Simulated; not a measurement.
# The cost of calculations on Cd4

Cd4 has 4 atoms, and is taken here as neutral and with spin multiplicity 1. A run at the RPA@HSE06/STO-3G level (108 basis functions) took 3.2 s, on 4 threads of an Arm Neoverse V1. Every run below took under ten seconds.

Neighbour distances: Cd–Cd 2.95 Å. Single points, run with an electronic-structure code. Settings: no search from other starts. Each one ran with 4 threads of an Arm Neoverse V1.
- PBE (def2-TZVP, 160 functions; core potential; started from an earlier run): 1.8 s; energy −671.15892 hartree, HOMO–LUMO gap 1.84 eV
- r²SCAN (def2-TZVP, 160 functions; core potential; started from an earlier run): 4.6 s; energy −671.35237 hartree, HOMO–LUMO gap 2.06 eV
- PBE0 (def2-TZVP, 160 functions; core potential; started from an earlier run): 3.3 s; energy −671.09925 hartree, HOMO–LUMO gap 2.83 eV
- RPA@HSE06 (STO-3G, 108 functions; 56 frozen orbitals): 3.2 s; energy −21646.29199 hartree, correlation energy −0.27060 hartree

No ratio to PBE/def2-TZVP is drawn for r²SCAN/def2-TZVP, PBE0/def2-TZVP or RPA@HSE06/STO-3G, because of different settings or a start from an earlier run.

The RPA@HSE06/STO-3G run was launched with `dft run in.yaml --threads 4 --pin off --events-out ev --progress --plain --max-ram 3916MiB`.

Each time is the wall time of a single run on a host shared with other jobs, which makes it rough. The times of the program are those of a development build of December 2026. The results hold for the settings shown, and need not be converged.
